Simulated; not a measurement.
# What HF and r²SCAN cost for AlSi2H6OF3

AlSi2H6OF3 (SMILES [F][AlH2-][O+]([SiH3])[SiH](F)F) has 13 atoms, and is taken here as neutral and with spin multiplicity 1. A run at the r²SCAN-D4/def2-SVP level (140 basis functions) needed 1.7 s, on 2 threads of an Intel Xeon 6975P-C (Granite Rapids). Every run below took under ten seconds.

Neighbour distances include: Si–F 1.58 to 1.59 Å, Al–F 1.66 Å, Si–O 1.63 to 1.69 Å, Al–O 1.99 Å. Single points, computed with an electronic-structure code. Each run used 2 threads of an Intel Xeon 6975P-C (Granite Rapids).

| Method | Basis | Energy (hartree) | HOMO–LUMO gap (eV) | Wall time | Notes |
| --- | --- | --- | --- | --- | --- |
| r²SCAN-D4 | def2-SVP (140 functions) | −1199.25260 | 5.78 | 1.7 s | no search from other starts |
| HF | STO-3G (53 functions) | −1181.83797 | – | 0.22 s |  |

No ratio is drawn from the two times, since the runs differ in settings.

The r²SCAN-D4/def2-SVP run was launched with `dft run input.yaml --threads 2 --pin off --max-ram 6090MiB --events-out events.jsonl --progress --plain --runs-dir runs`.

Each time is the wall time of a single run on a host shared with other jobs, which makes it rough. The program was a development build of December 2026, and later builds may differ in speed. Unless noted, its times include a search for a lower state from other starts. The results hold for the settings shown, and need not be converged.
